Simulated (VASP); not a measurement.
# Timings for Zr2Pd2Te3: PBE and r²SCAN

The system is a crystal of composition Zr2Pd2Te3. A run at the r²SCAN level (7 atoms, 12×12×4 k mesh) finished in 19 min in VASP, with 1 MPI rank on an Intel Xeon.

Cell: 7 atoms, space group P-3m1, edges of 4.237, 4.237 and 10.609 Å, angles of 90°, 90° and 120°, 23.56 Å³ per atom. Single points with forces and stress, run with VASP 6.6.1. Settings: a 12×12×4 k mesh; no spin polarisation.
- PBE (plane waves to 520 eV with PAW (Pd, Te, Zr_sv)): 21 min with 1 MPI rank on an Intel Xeon Platinum 8259CL (Cascade Lake); no gap, pressure 0.0 GPa, largest force 0.014 eV/Å
- r²SCAN (plane waves to 550 eV with PAW (Pd, Te, Zr_sv); also fields on a grid): 19 min with 1 MPI rank on an Intel Xeon; no gap, pressure −1.0 GPa, largest force 0.195 eV/Å

No ratio is drawn from the two times, since the runs differ in hardware and settings. The time of r²SCAN includes a first step with PBE, which took 6.2 min.

Each step of the r²SCAN run was launched with `mpirun -np 1 vasp_std > vasp.out`.

Each time is the wall time of a single run on a shared host, where other jobs can slow it. Results belong to these settings; their convergence is not shown here.
